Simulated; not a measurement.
# What HF and r²SCAN cost for BSiHCl2F2

BSiHCl2F2 has 7 atoms, and is taken here as neutral and with spin multiplicity 1. A run at the r²SCAN-D4/def2-SVP level (101 basis functions) finished in 1.4 s, on 1 thread of an Intel Xeon 6975P-C (Granite Rapids).

Neighbour distances: Si–F 1.62 Å, B–Cl 1.70 Å, B–H 1.17 Å. No bond of normal length joins BHCl2 and SiF2, which come within 2.86 Å. Single points, computed with an electronic-structure code. Hardware for each run: 1 thread of an Intel Xeon 6975P-C (Granite Rapids).

| Method | Basis | Energy (hartree) | HOMO–LUMO gap (eV) | Wall time | Notes |
| --- | --- | --- | --- | --- | --- |
| r²SCAN-D4 | def2-SVP (101 functions) | −1434.43889 | 4.62 | 1.4 s | no search from other starts |
| HF | STO-3G (43 functions) | −1415.86867 | – | 0.24 s |  |

No ratio is drawn from the two times, since the runs differ in settings.

The r²SCAN-D4/def2-SVP run was launched with `dft run input.yaml --threads 1 --pin off --max-ram 2610MiB --events-out events.jsonl --progress --plain --runs-dir runs`.

Each time is the wall time of a single run on a shared host, where other jobs can slow it. The times of the program are those of a development build of December 2026. Unless noted, its times include a search for a lower state from other starts. The results hold for the settings shown, and need not be converged.
